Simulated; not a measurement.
# What PBEsol and r²SCAN cost for VGa3

The system is a crystal of composition VGa3. A relaxation of cell and atoms at the r²SCAN level (4 atoms, 10×10×10 k mesh) needed 4.4 min, on 1 thread of an Arm Neoverse V1. Every run below took under five minutes.

Starting cell: 4 atoms, space group Pm-3m, edges of 3.988 Å, angles of 90°, 15.86 Å³ per atom. Relaxation of cell and atoms, computed with an electronic-structure code. Further output: populations. Settings: plane waves to 500 eV with PAW; a 10×10×10 k mesh; spin-polarised. r²SCAN took 4.4 min on 1 thread of an Arm Neoverse V1. Result: relaxed volume 15.07 Å³/atom, no gap, net moment 2.13 μB.

Starting cell: 4 atoms, space group Pm-3m, edges of 3.962 Å, angles of 90°, 15.55 Å³ per atom. Relaxation of cell and atoms, computed with an electronic-structure code. Further output: populations. Settings: plane waves to 420 eV with PAW; a 10×10×10 k mesh; spin-polarised. PBEsol took 90 s on 1 thread of an Arm Neoverse V1. Result: relaxed volume 14.57 Å³/atom, no gap, net moment 1.47 μB.

The r²SCAN run was launched with `dft run input.yaml --threads 1 --pin off --max-ram 2560MiB --backend cpu --events-out ev --progress --plain --runs-dir out`.

Each time is the wall time of a single run on a host shared with other jobs, which makes it rough. The times of the program are those of a development build of December 2026. With spin, its times can include a search for a lower state. Some runs may not have reached the lowest state. Results belong to these settings; their convergence is not shown here.
